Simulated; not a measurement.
# The cost of calculations on GaNSeF2

GaNSeF2 has 5 atoms, and is taken here as neutral and with spin multiplicity 1. A run at the r²SCAN-D4/def2-SVP level (106 basis functions) finished in 1.9 s, on 2 threads of an Arm Neoverse V2. Every run below took under ten seconds.

Neighbour distances: Ga–Se 2.74 Å, Se–F 2.20 Å, N–Se 1.55 Å, Ga–F 1.80 Å. Single points, run with an electronic-structure code. Hardware for each run: 2 threads of an Arm Neoverse V2.

| Method | Basis | Energy (hartree) | Wall time | Notes |
| --- | --- | --- | --- | --- |
| r²SCAN-D4 | def2-SVP (106 functions) | −4579.93052 | 1.9 s | no search from other starts |
| HF | STO-3G (51 functions) | −4523.94486 | 0.91 s |  |

No cost ratio is given, since the runs differ in settings.

The r²SCAN-D4/def2-SVP run was launched with `dft run input.yaml --threads 2 --pin off --max-ram 4350MiB --events-out events.jsonl --progress --plain --runs-dir runs`.

Each time is the wall time of a single run on a shared host, where other jobs can slow it. The times of the program are those of a development build of December 2026. Unless noted, its times include a search for a lower state from other starts. The results hold for the settings shown, and need not be converged.
